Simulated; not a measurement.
Timings for CH3BrOSi: revPBE and HSE06

CH3BrOSi has 7 atoms, and is taken here with a charge of +1 and with spin multiplicity 2. A run at the HSE06-D3(BJ)-ATM/cc-pVDZ level (88 basis functions) finished in 8.5 s, on 2 threads of an AMD EPYC 7B13 (Zen 3).

Neighbour distances include: Si–Br 2.19 Å, Si–O 1.65 Å, Si–C 1.80 Å, C–O 1.49 Å. Single points, computed with an electronic-structure code. Settings: unrestricted. Each run used 2 threads of an AMD EPYC 7B13 (Zen 3).

Method            Basis                       Energy (hartree)  Wall time  Notes
revPBE            def2-TZVPD (204 functions)  −2978.19994       26 s       also forces
HSE06-D3(BJ)-ATM  cc-pVDZ (88 functions)      −2977.85901       8.5 s

No cost ratio is given, since the runs differ in settings.

The HSE06-D3(BJ)-ATM/cc-pVDZ run was launched with:
    dft run in.yaml --threads 2 --pin off --events-out ev --progress --plain --max-ram 4352MiB

Times are wall-clock times, each measured once on a shared host, where other jobs can slow it. The times of the program are those of a development build of December 2026. Unless noted, its times include a search for a lower state from other starts. Results belong to these settings; their convergence is not shown here.
